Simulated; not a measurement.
# C4H3BBrF: results and run times by method

C4H3BBrF (SMILES FC1=CBC(Br)=C1) has 10 atoms, and is taken here as neutral and with spin multiplicity 1. A run at the r²SCAN-D4/def2-SVP level (131 basis functions) took 3.0 s, on 2 threads of an Intel Xeon Platinum 8259CL (Cascade Lake).

Neighbour distances include: C–Br 1.88 Å, C–F 1.33 Å, C–C 1.34 to 1.48 Å, B–C 1.54 to 1.60 Å. Single points, computed with an electronic-structure code. Each run used 2 threads of an Intel Xeon Platinum 8259CL (Cascade Lake).

| Method | Basis | Energy (hartree) | HOMO–LUMO gap (eV) | Wall time | Notes |
| --- | --- | --- | --- | --- | --- |
| r²SCAN-D4 | def2-SVP (131 functions) | −2852.33638 | 1.77 | 3.0 s | no search from other starts |
| HF | STO-3G (51 functions) | −2818.38200 | – | 0.59 s |  |

No cost ratio is given, since the runs differ in settings.

The r²SCAN-D4/def2-SVP run was launched with `dft run input.yaml --threads 2 --pin off --max-ram 5220MiB --events-out events.jsonl --progress --plain --runs-dir runs`.

Each time is the wall time of a single run on a shared host, where other jobs can slow it. The program was a development build of December 2026, and later builds may differ in speed. Unless noted, its times include a search for a lower state from other starts. The results hold for the settings shown, and need not be converged.
